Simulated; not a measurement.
# AlSiCN at 2 levels of theory: results, times and hardware

The system is a periodic cell of composition AlSiCN. A run at the HSE06 level (192 atoms, 1×1×1 k mesh) finished in 91 s, on one NVIDIA GB300 GPU and 8 threads of an Arm Neoverse V2.

Cell: 192 atoms, space group P1, edges of 12.396, 16.170 and 10.060 Å, angles of 90°, 10.50 Å³ per atom. Single point with forces, populations and analysis of states, run with an electronic-structure code. Settings: plane waves to 420 eV with PAW; a 1×1×1 k mesh; no spin polarisation. HSE06 took 91 s on one NVIDIA GB300 GPU and 8 threads of an Arm Neoverse V2. Result: gap 2.56 eV, largest force 0.270 eV/Å.

Starting cell: 192 atoms, space group P1, edges of 12.380, 16.082 and 10.031 Å, angles of 90°, 10.40 Å³ per atom. Relaxation of the atoms and part of the cell, computed with an electronic-structure code. Further output: populations. Settings: plane waves to 420 eV with PAW; a 1×1×1 shifted k mesh; no spin polarisation. PBEsol took 20 s on one NVIDIA GB300 GPU and 8 threads of an Arm Neoverse V2. Result: relaxed volume 10.50 Å³/atom, gap 1.64 eV.

The HSE06 run was launched with `dft run in.yaml --threads 8 --pin off --max-ram 118750MiB --runs-dir r --events-out ev --progress --plain --backend cuda --devices 0,`.

Times are wall-clock times, each measured once on a host shared with other jobs, which makes it rough. Other jobs may have used the GPU too. The times of the program are those of a development build of December 2026. Gaps are read on the k mesh, which can miss the band edges. Results belong to these settings; their convergence is not shown here.
